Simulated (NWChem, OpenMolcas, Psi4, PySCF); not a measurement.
# C2H3Cl2F at 14 levels of theory: results, times and hardware

C2H3Cl2F has 8 atoms, and is taken here with a charge of +1 and with spin multiplicity 2.

Neighbour distances: C–Cl 1.78 Å, C–F 1.35 Å, C–C 1.50 Å, C–H 1.09 Å. Single points, computed with Psi4 1.11. Settings: 6-31G* (84 functions); unrestricted.

| Method | Energy (hartree) | Correlation energy (hartree) | Wall time | Hardware | Notes |
| --- | --- | --- | --- | --- | --- |
| PBE | −1097.24220 | – | 23 s | 1 thread, Intel Xeon 6975P-C (Granite Rapids) |  |
| r²SCAN | −1097.66028 | – | 90 s | 1 thread, Intel Xeon at 2.7 GHz |  |
| HF | −1095.45687 | – | 7.8 s | 1 thread, Intel Xeon Platinum 8488C (Sapphire Rapids) | also forces |
| B3LYP | −1097.82872 | – | 52 s | 1 thread, Intel Xeon at 2.7 GHz | also forces |
| HSE06 | −1097.36554 | – | 75 s | 1 thread, Intel Xeon at 2.7 GHz |  |
| ωB97M-V | −1097.68915 | – | 2.4 min | 1 thread, AMD EPYC 9R45 (Zen 5) |  |
| DSD-PBEP86 | −1096.75900 | – | 48 s | 1 thread, Intel Xeon Platinum 8488C (Sapphire Rapids) | 13 frozen orbitals; density fitting for correlation |
| MP2 | −1096.14382 | −0.68696 | 6.3 s | 1 thread, Intel Xeon Platinum 8488C (Sapphire Rapids) | 13 frozen orbitals |
| MP3 | −1096.17753 | −0.72066 | 16 s | 1 thread, Intel Xeon Platinum 8488C (Sapphire Rapids) | 13 frozen orbitals |
| CCSD | −1096.18748 | −0.73061 | 67 s | 1 thread, Intel Xeon Platinum 8488C (Sapphire Rapids) | 13 frozen orbitals |

On like hardware and at like settings, CCSD took about 11 times as long as MP2. No ratio to MP2 is drawn for MP3, since the runs differ in settings. MP2 gives 94 % of the correlation energy of CCSD.

The geometry is the same as above. Single points, computed with PySCF 2.14.0. Settings: 6-31G* (84 functions); unrestricted.

| Method | Energy (hartree) | Correlation energy (hartree) | Hardware | Notes |
| --- | --- | --- | --- | --- |
| PBE | −1097.24220 | – | 1 thread, Arm Neoverse V2 |  |
| r²SCAN | −1097.66036 | – | 1 thread, Arm Neoverse V1 |  |
| PBE0 | −1097.31344 | – | 1 thread, Arm Neoverse V1 |  |
| B2PLYP | −1097.33240 | – | 1 thread, Arm Neoverse V1 | 13 frozen orbitals |
| CCSD(T) | −1096.19332 | −0.76514 | 1 thread, Arm Neoverse V2 | 13 frozen orbitals |

The geometry is the same as above. Single points, computed with OpenMolcas 26.06. Settings: 6-31G* (84 functions); unrestricted. Hardware for each run: 1 thread of an Arm Neoverse V1.

| Method | Energy (hartree) |
| --- | --- |
| PBE | −1097.24220 |
| r²SCAN | −1097.66042 |
| HF | −1095.45687 |
| B3LYP | −1097.82872 |

The geometry is the same as above. Single points, run with NWChem 7.3.0. Settings: 6-31G* (84 functions); unrestricted. Each one ran with 1 thread of an Intel Xeon Platinum 8488C (Sapphire Rapids).

| Method | Energy (hartree) | Correlation energy (hartree) | Notes |
| --- | --- | --- | --- |
| ωB97X | −1097.72800 | – |  |
| B2PLYP | −1097.31774 | – | 13 frozen orbitals |
| MP3 | −1096.16964 | −0.70429 | 13 frozen orbitals |

The CCSD(T) run was launched with `OMP_NUM_THREADS=1 python input.py`.

Times are wall-clock times, each measured once on a host shared with other jobs, which makes it rough. Results belong to these settings; their convergence is not shown here.
